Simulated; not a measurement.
Hg3O3 at 3 levels of theory: results, times and hardware

Hg3O3 has 6 atoms, and is taken here with a charge of −1 and with spin multiplicity 2. A run at the PBE0-D4/def2-TZVPD level (258 basis functions) finished in 17 s, on 4 threads of an Intel Xeon Platinum 8581C (Emerald Rapids). Every run below took under a minute.

Neighbour distances: Hg–Hg 2.97 to 3.13 Å, Hg–O 2.11 to 2.18 Å, O–O 1.27 Å. No bond of normal length joins Hg3O and O2, which come within 2.50 Å. Single points, run with an electronic-structure code. Settings: def2-TZVPD (258 functions); unrestricted; no search from other starts; core potential. Each run used 4 threads of an Intel Xeon Platinum 8581C (Emerald Rapids).

Method      Energy (hartree)  Wall time  Notes
PBE-D4      −686.08485        6.0 s      started from an earlier run
PBE0-D4     −685.90973        17 s
r²SCANh-D4  −686.17472        15 s       started from an earlier run

No ratio to PBE-D4 is drawn for PBE0-D4 or r²SCANh-D4, because of different settings or a start from an earlier run. ⟨S²⟩ of the unrestricted determinant reaches 1.46, against 0.75 for a pure spin state.

The PBE0-D4 run was launched with:
    dft run in.yaml --threads 4 --pin off --events-out ev --progress --plain --max-ram 4787MiB

Times are wall-clock times, each measured once on a shared host, where other jobs can slow it. The program was a development build of December 2026, and later builds may differ in speed. Results belong to these settings; their convergence is not shown here.
